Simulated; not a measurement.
# The cost of calculations on Ga3H3S3Br6

Ga3H3S3Br6 has 15 atoms, and is taken here with a charge of +1 and with spin multiplicity 2. A run at the PBE0-D4/def2-TZVP level (561 basis functions) took 49 s, on one NVIDIA H100 GPU and 2 threads of an AMD EPYC 7R13 (Zen 3). Every run below took under a minute.

Neighbour distances: Ga–Br 2.28 to 2.31 Å, Ga–S 2.35 to 2.40 Å, S–H 1.36 to 1.37 Å. Single points, run with an electronic-structure code. Settings: def2-TZVP (561 functions); unrestricted; no search from other starts; density fitting. Each one ran with one NVIDIA H100 GPU and 2 threads of an AMD EPYC 7R13 (Zen 3).

| Method | Energy (hartree) | Wall time | Notes |
| --- | --- | --- | --- |
| PBE-D4 | −22412.46887 | 38 s | started from an earlier run |
| revPBE-D4 | −22414.23008 | 35 s | started from an earlier run |
| PBE0-D4 | −22413.19866 | 49 s |  |

No ratio to PBE-D4 is drawn for PBE0-D4, since the runs differ in settings. A busy host probably lengthened the runs of PBE-D4 and revPBE-D4.

The PBE0-D4 run was launched with `dft run in.yaml --threads 2 --pin off --events-out ev --progress --plain --max-ram 32768MiB --backend cuda --devices 0, --max-vram 18GiB`.

Each time is the wall time of a single run on a shared host, where other jobs can slow it. Other jobs may have used the GPU too. The times of the program are those of a development build of December 2026. Results belong to these settings; their convergence is not shown here.
